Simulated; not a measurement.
# The cost of calculations on Al2HO

Al2HO has 4 atoms, and is taken here as neutral and with spin multiplicity 4, which need not be its ground state. A run at the CCSDT(Q)/cc-pVTZ level (112 basis functions) needed 76 s, on one NVIDIA H100 GPU and 2 threads of an AMD EPYC 7R13 (Zen 3). Every run below took under five minutes.

Neighbour distances: Al–Al 2.34 Å, Al–O 1.65 Å, O–H 0.95 Å. Single points, computed with an electronic-structure code.

| Method | Basis | Energy (hartree) | Correlation energy (hartree) | Dipole (D) | Wall time | Hardware | Notes |
| --- | --- | --- | --- | --- | --- | --- | --- |
| LDA | cc-pVTZ (112 functions) | −558.03786 | – | – | 2.5 s | 1 × NVIDIA H100 + 2 threads, AMD EPYC 7R13 (Zen 3) | unrestricted |
| PBE | cc-pVTZ (112 functions) | −560.33093 | – | – | 3.0 s | 1 × NVIDIA H100 + 2 threads, AMD EPYC 7R13 (Zen 3) | unrestricted |
| r²SCAN | cc-pVTZ (112 functions) | −560.59766 | – | 1.63 | 3.3 s | 1 × NVIDIA H100 + 2 threads, AMD EPYC 7R13 (Zen 3) | unrestricted; also forces |
| HF | cc-pVTZ (112 functions) | −559.31115 | – | – | 3.0 s | 1 thread, AMD EPYC 7R13 (Zen 3) | unrestricted |
| B3LYP | cc-pVTZ (112 functions) | −560.71386 | – | – | 2.8 s | 1 × NVIDIA H100 + 2 threads, AMD EPYC 7R13 (Zen 3) | unrestricted |
| PBE0 | cc-pVTZ (112 functions) | −560.37537 | – | 1.66 | 3.6 s | 1 × NVIDIA H100 + 2 threads, AMD EPYC 7R13 (Zen 3) | unrestricted; also forces |
| ωB97M-V | cc-pVTZ (112 functions) | −560.61592 | – | 1.76 | 10 s | 1 × NVIDIA H100 + 2 threads, AMD EPYC 7R13 (Zen 3) | unrestricted; also forces |
| B2PLYP | cc-pVTZ (112 functions) | −560.39523 | – | – | 5.5 s | 1 × NVIDIA H100 + 2 threads, AMD EPYC 7R13 (Zen 3) | 11 frozen orbitals; unrestricted |
| MP2 | cc-pVDZ (55 functions) | −560.36351 | −0.26372 | – | 1.4 s | 1 thread, Arm Neoverse V2 | 11 frozen orbitals; unrestricted; scalar-relativistic; also forces |
| RPA@PBE | cc-pVTZ (112 functions) | −559.85736 | −0.57736 | – | 6.0 s | 1 × NVIDIA H100 + 2 threads, AMD EPYC 7R13 (Zen 3) | 11 frozen orbitals; unrestricted |
| CCSD(T) | cc-pVTZ (112 functions) | −559.68073 | −0.36956 | – | 6.5 s | 1 × NVIDIA H100 + 2 threads, AMD EPYC 7R13 (Zen 3) | 11 frozen orbitals; unrestricted; also forces |
| CCSDT(Q) | cc-pVTZ (112 functions) | −559.68292 | −0.37175 | – | 76 s | 1 × NVIDIA H100 + 2 threads, AMD EPYC 7R13 (Zen 3) | 11 frozen orbitals; unrestricted |
| CCSDTQ | STO-3G (24 functions) | −552.28757 | −0.10546 | – | 45 s | 1 thread, Arm Neoverse V2 | 11 frozen orbitals; restricted open-shell |

No ratio to PBE/cc-pVTZ is drawn for the higher levels, because of different hardware or settings or searches for a lower state. CCSDT(Q)/cc-pVTZ lies 2.19 millihartree below CCSD(T)/cc-pVTZ. The T1 diagnostic reaches 0.051, so coupled cluster is less dependable here than usual.

The CCSDT(Q)/cc-pVTZ run was launched with `dft run in.yaml --threads 2 --pin off --events-out ev --progress --plain --max-ram 15360MiB --backend cuda --devices 0, --max-vram 18GiB`.

Times are wall-clock times, each measured once on a shared host, where other jobs can slow it. Other jobs may have used the GPU too. The program was a development build of December 2026, and later builds may differ in speed. Unless noted, its times include a search for a lower state from other starts. The results hold for the settings shown, and need not be converged.
